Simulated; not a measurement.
# How long does CCSD(T) take for C4H5NO2?

C4H5NO2 (SMILES COC1(C#N)CO1) has 12 atoms, and is taken here as neutral and with spin multiplicity 1. A run at the CCSD(T)/def2-SVP level (123 basis functions) took 28 s, on 2 threads of an Arm Neoverse V2. Every run below took under a minute.

Neighbour distances: C–O 1.36 to 1.43 Å, C–N 1.16 Å, C–C 1.47 Å, C–H 1.10 Å. Single points, run with an electronic-structure code. Each run used 2 threads of an Arm Neoverse V2.
- MP2 (def2-TZVPP, 287 functions; 7 frozen orbitals): 9.9 s; energy −359.92003 hartree, correlation energy −1.29919 hartree
- CCSD(T) (def2-SVP, 123 functions; 7 frozen orbitals): 28 s; energy −359.32513 hartree, correlation energy −1.12628 hartree

No ratio is drawn from the two times, since the runs differ in settings.

Another geometry was used too. Neighbour distances: C–O 1.37 to 1.42 Å, C–N 1.14 Å, C–C 1.45 to 1.47 Å, C–H 1.08 to 1.09 Å. Single point, computed with an electronic-structure code. Settings: def2-SVP (123 functions); no search from other starts. r²SCAN-D4 took 2.5 s on 2 threads of an Arm Neoverse V2. Result: energy −360.07863 hartree, HOMO–LUMO gap 6.66 eV.

The CCSD(T)/def2-SVP run was launched with `dft run input.yaml --threads 2 --pin off --max-ram 5220MiB --events-out events.jsonl --progress --plain --runs-dir runs`.

Times are wall-clock times, each measured once on a host shared with other jobs, which makes it rough. The times of the program are those of a development build of December 2026. Unless noted, its times include a search for a lower state from other starts. Results belong to these settings; their convergence is not shown here.
